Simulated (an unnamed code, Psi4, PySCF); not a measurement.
# What PBE and CCSD(T) cost for CH2N2

CH2N2 (SMILES N#CN) has 5 atoms, and is taken here as neutral and with spin multiplicity 1. A run at the CCSD(T)/def2-QZVPP level (231 basis functions) finished in 25 s in the unnamed code, on 4 threads of an Arm Neoverse N1.

Neighbour distances: C–N 1.15 to 1.34 Å, N–H 1.01 Å. Single points, run with the unnamed code.

| Method | Basis | Energy (hartree) | Correlation energy (hartree) | HOMO–LUMO gap (eV) | Dipole (D) | Wall time | Hardware | Notes |
| --- | --- | --- | --- | --- | --- | --- | --- | --- |
| BLYP-D4 | def2-TZVPP (121 functions) | −148.81848 | – | 5.74 | – | 0.80 s | 4 threads, Arm Neoverse N1 |  |
| revPBE-D4 | def2-TZVPP (121 functions) | −148.81798 | – | 5.91 | – | 0.70 s | 4 threads, Arm Neoverse N1 |  |
| B97M-V | def2-TZVPP (121 functions) | −148.82862 | – | 6.52 | – | 2.4 s | 4 threads, Arm Neoverse N1 |  |
| r²SCAN-D4 | def2-TZVPP (121 functions) | −148.76358 | – | 7.01 | 4.71 | 1.8 s | 4 threads, Arm Neoverse N1 | also forces |
| HF | def2-TZVP (105 functions) | −147.97195 | – | 14.03 | – | 3.6 s | 1 thread, Arm Neoverse V1 |  |
| CAM-B3LYP-D4 | def2-TZVPP (121 functions) | −148.78225 | – | 10.33 | – | 1.1 s | 4 threads, Arm Neoverse N1 |  |
| HSE06-D4 | def2-TZVPP (121 functions) | −148.66754 | – | 7.41 | – | 1.0 s | 4 threads, Arm Neoverse N1 |  |
| PBE0-D4 | def2-TZVPP (121 functions) | −148.67517 | – | 8.19 | – | 0.85 s | 4 threads, Arm Neoverse N1 |  |
| B2PLYP | def2-TZVPP (121 functions) | −148.73635 | – | – | – | 1.5 s | 4 threads, Arm Neoverse N1 | 3 frozen orbitals |
| MP2 | def2-TZVP (105 functions) | −148.51411 | −0.54216 | – | – | 3.6 s | 1 thread, Arm Neoverse V1 | 3 frozen orbitals |
| RPA@PBE | def2-TZVPP (121 functions) | −148.79155 | −0.84654 | – | – | 1.4 s | 4 threads, Arm Neoverse N1 | 3 frozen orbitals |
| CCSD(T) | def2-TZVPP (121 functions) | −148.55501 | −0.58123 | – | – | 2.7 s | 4 threads, Arm Neoverse N1 | 3 frozen orbitals |
| CCSD(T) | def2-QZVPP (231 functions) | −148.59528 | −0.61525 | – | – | 25 s | 4 threads, Arm Neoverse N1 | 3 frozen orbitals |
| CCSDT | STO-3G (17 functions) | −146.20396 | −0.21014 | – | – | 0.36 s | 1 thread, Arm Neoverse V1 | 3 frozen orbitals |
| CCSDT(Q) | STO-3G (17 functions) | −146.20564 | −0.21182 | – | – | 0.44 s | 1 thread, Arm Neoverse V1 | 3 frozen orbitals |
| CCSDTQ | STO-3G (17 functions) | −146.20569 | −0.21187 | – | – | 8.4 s | 1 thread, Arm Neoverse V1 | 3 frozen orbitals |
| full CI | STO-3G (17 functions) | −146.20577 | – | – | – | 57 s | 1 thread, Arm Neoverse V1 | 3 frozen orbitals |

At the same numerical settings on the same kind of machine, B2PLYP/def2-TZVPP took about 0.62 times as long as B97M-V/def2-TZVPP, RPA@PBE/def2-TZVPP about 0.56 times and CCSD(T)/def2-TZVPP about 1.1 times. A ratio under one can come from fewer iterations or a quieter host. No ratio to B97M-V/def2-TZVPP is drawn for some of the others, because of different hardware or settings or a very short run.

Neighbour distances at the start: C–N 1.15 to 1.34 Å, N–H 1.01 Å. Geometry optimisations, run with the unnamed code.

| Method | Basis | Energy (hartree) | Correlation energy (hartree) | Dipole (D) | Wall time | Hardware | Notes |
| --- | --- | --- | --- | --- | --- | --- | --- |
| PBE-D4 | def2-TZVPP (121 functions) | −148.67644 | – | 4.61 | 6.7 s | 2 threads, Arm Neoverse V2 |  |
| r²SCAN-D4 | def2-TZVPP (121 functions) | −148.76365 | – | 4.70 | 9.9 s | 2 threads, Arm Neoverse V2 |  |
| B3LYP-D4 | def2-TZVPP (121 functions) | −148.85464 | – | 4.64 | 8.2 s | 2 threads, Arm Neoverse V2 |  |
| B2PLYP | def2-TZVPP (121 functions) | −148.73653 | – | – | 27 s | 2 threads, Arm Neoverse V2 | 3 frozen orbitals |
| MP2 | def2-TZVPP (121 functions) | −148.52244 | −0.55157 | – | 7.2 s | 2 threads, AMD EPYC 9R45 (Zen 5) | 3 frozen orbitals |
| CCSD(T) | cc-pV(T+d)Z | −148.55093 | −0.58542 | – | 3.4 min | 4 threads, virtual AMD Turin (Zen 5) | 3 frozen orbitals |

No ratio to PBE-D4/def2-TZVPP is drawn for the higher levels, because of different hardware or settings or possibly different numbers of steps.

Another geometry was used too. Neighbour distances: C–N 1.17 to 1.33 Å, N–H 1.02 Å. Single points, run with PySCF 2.14.0. Settings: sfX2C. Each run used 1 thread of an Intel Xeon at 2.5 GHz (Skylake/Cascade Lake).

| Method | Basis | Energy (hartree) | Correlation energy (hartree) | HOMO–LUMO gap (eV) | Notes |
| --- | --- | --- | --- | --- | --- |
| G₀W₀@SOGGA11-X | aug-cc-pVDZ (87 functions) | – | – | 10.68 | density fitting with def2-universal-jkfit |
| CCSD(T) | x2c-TZVPall (105 functions) | −148.67814 | −0.63842 | – |  |

The GW gap is that between quasiparticle levels.

Neighbour distances: C–N 1.15 to 1.34 Å, N–H 1.01 Å. Single points, computed with Psi4 1.11. Settings: def2-TZVP (105 functions).

| Method | Energy (hartree) | Correlation energy (hartree) | HOMO–LUMO gap (eV) | Dipole (D) | Notes |
| --- | --- | --- | --- | --- | --- |
| PBE | −148.67216 | – | 5.95 | 4.62 | also forces |
| r²SCAN | −148.76126 | – | 7.01 | 4.72 |  |
| HF | −147.97195 | – | 14.03 | 4.81 |  |
| ωB97M-V | −148.79785 | – | 11.90 | 4.64 |  |
| DSD-PBEP86 | −148.59446 | – | – | – | 3 frozen orbitals; density fitting for correlation |
| MP2 | −148.51411 | −0.54216 | – | – | 3 frozen orbitals |
| MP3 | −148.51737 | −0.54542 | – | – | 3 frozen orbitals |
| CCSD | −148.52197 | −0.55001 | – | – | 3 frozen orbitals |

MP2 gives 99 % of the correlation energy of CCSD.

The CCSD(T)/def2-QZVPP run was launched with `dft run in.yaml --threads 4 --pin off --events-out ev --progress --plain --max-ram 10444MiB`.

Each time is the wall time of a single run on a host shared with other jobs, which makes it rough. The times of the unnamed code are those of a development build of December 2026. Unless noted, its times include a search for a lower state from other starts. The results hold for the settings shown, and need not be converged.
